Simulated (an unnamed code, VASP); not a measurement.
# LiBaP: results and run times by method

The system is a crystal of composition LiBaP. A run at the r²SCAN level (3 atoms, 9×9×6 k mesh) needed 4.5 min in VASP, with 1 MPI rank on an Intel Xeon Platinum 8488C (Sapphire Rapids).

Cell: 3 atoms, space group P-6m2, edges of 4.415, 4.415 and 4.524 Å, angles of 90°, 90° and 120°, 25.46 Å³ per atom. Single points with forces and stress, run with VASP 6.6.1. Settings: no spin polarisation. Hardware for each run: 1 MPI rank on an Intel Xeon Platinum 8488C (Sapphire Rapids).
- PBE (plane waves to 520 eV with PAW (Ba_sv, Li_sv, P); 7×7×6 mesh): 46 s; gap 0.70 eV
- r²SCAN (plane waves to 830 eV with PAW (Ba_sv, Li_sv, P); 9×9×6 mesh): 4.5 min; gap 1.02 eV, pressure 0.2 GPa

No ratio is drawn from the two times, since the runs differ in settings. The time of r²SCAN includes a first step with PBE, which took 64 s.

The starting cell is the same as above. Relaxation of cell and atoms, run with the unnamed code. Further output: fields on a grid. Settings: plane waves to 500 eV with PAW; a 9×9×6 k mesh; no spin polarisation. r²SCAN result: relaxed volume 25.43 Å³/atom, gap 1.07 eV.

Each step of the r²SCAN (VASP) run was launched with `mpirun -np 1 vasp_std > vasp.out`.

Each time is the wall time of a single run on a shared host, where other jobs can slow it. The unnamed code was a development build of December 2026. Gaps are read on the k mesh, which can miss the band edges. The results hold for the settings shown, and need not be converged.
